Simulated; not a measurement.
# Timings for Ce: PBE and r²SCAN

The system is a crystal of composition Ce. A run at the r²SCAN level (2 atoms, 8×8×4 k mesh) needed 9.5 s, on 2 threads of an Arm Neoverse V2. Every run below took under ten seconds.

Cell: 2 atoms, space group P6_3/mmc, edges of 3.650, 3.650 and 5.960 Å, angles of 90°, 90° and 120°, 34.38 Å³ per atom. Single points with forces and stress, run with an electronic-structure code. Settings: no spin polarisation. Hardware for each run: 2 threads of an Arm Neoverse V2.
- PBE (plane waves to 420 eV with PAW; 8×8×5 mesh): 1.5 s; no gap, pressure −5.1 GPa
- r²SCAN (plane waves to 500 eV with PAW; 8×8×4 mesh; also fields on a grid): 9.5 s; no gap, pressure −5.7 GPa

No cost ratio is given, since the runs differ in settings.

The r²SCAN run was launched with `dft run input.yaml --threads 2 --pin off --max-ram 5120MiB --backend cpu --events-out ev --progress --plain --runs-dir out`.

Each time is the wall time of a single run on a host shared with other jobs, which makes it rough. The program was a development build of December 2026, and later builds may differ in speed. The results hold for the settings shown, and need not be converged.
